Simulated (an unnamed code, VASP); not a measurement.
# What PBE and r²SCAN cost for Rb2NaPdF6

The system is a crystal of composition Rb2NaPdF6. A run at the r²SCAN level (10 atoms, 7×7×7 k mesh) took 16 min in VASP, with 1 MPI rank on an Intel Xeon.

Starting cell: 10 atoms, space group Fm-3m, edges of 6.181 Å, angles of 60°, 16.70 Å³ per atom. Relaxation of cell and atoms, computed with the unnamed code. Further output: populations. Settings: plane waves to 420 eV with PAW; an 8×8×8 k mesh; spin-polarised; PBE. Result: relaxed volume 16.64 Å³/atom, no gap, net moment 1.00 μB.

Another cell: 10 atoms, space group Fm-3m, edges of 6.101 Å, angles of 60°, 16.06 Å³ per atom. Single point with forces and stress, run with VASP 6.6.1. Settings: plane waves to 660 eV with PAW (F, Na_pv, Pd, Rb_sv); a 7×7×7 k mesh; no spin polarisation. r²SCAN took 16 min with 1 MPI rank on an Intel Xeon. Result: no gap, pressure −2.9 GPa, largest force 0.478 eV/Å.

The time of r²SCAN includes a first step with PBE, which took 3.8 min.

Each step of the r²SCAN run was launched with `mpirun -np 1 vasp_std > vasp.out`.

Each time is the wall time of a single run on a host shared with other jobs, which makes it rough. The results hold for the settings shown, and need not be converged.
